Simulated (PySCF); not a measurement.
# What PW91 and PBE0 cost for C5H3F2S2

C5H3F2S2 (SMILES FC(F)c1ccsc1[S-]) has 12 atoms, and is taken here with a charge of −1 and with spin multiplicity 1. An NMR calculation at the PBE0/pcSseg-1 level (182 basis functions) took 54 s in PySCF, on 1 thread of an Arm Neoverse N1. Every run below took under a minute.

Neighbour distances: C–S 1.67 to 1.78 Å, C–F 1.38 Å, C–C 1.35 to 1.47 Å, C–H 1.07 to 1.10 Å. NMR calculations with field gradients and a triplet excitation, run with PySCF 2.14.0 (with in-house routines). Settings: density fitting. Hardware for each run: 1 thread of an Arm Neoverse N1.
- PW91 (6-31G, 95 functions): 34 s; mean C shielding 71.1 ppm, mean H shielding 26.60 ppm, HOMO–LUMO gap 3.12 eV
- PBE0 (pcSseg-1, 182 functions): 54 s; mean C shielding 51.2 ppm, mean H shielding 25.20 ppm, HOMO–LUMO gap 4.68 eV

No cost ratio is given, since the runs differ in settings.

Times are wall-clock times, each measured once on a host shared with other jobs, which makes it rough. The results hold for the settings shown, and need not be converged.
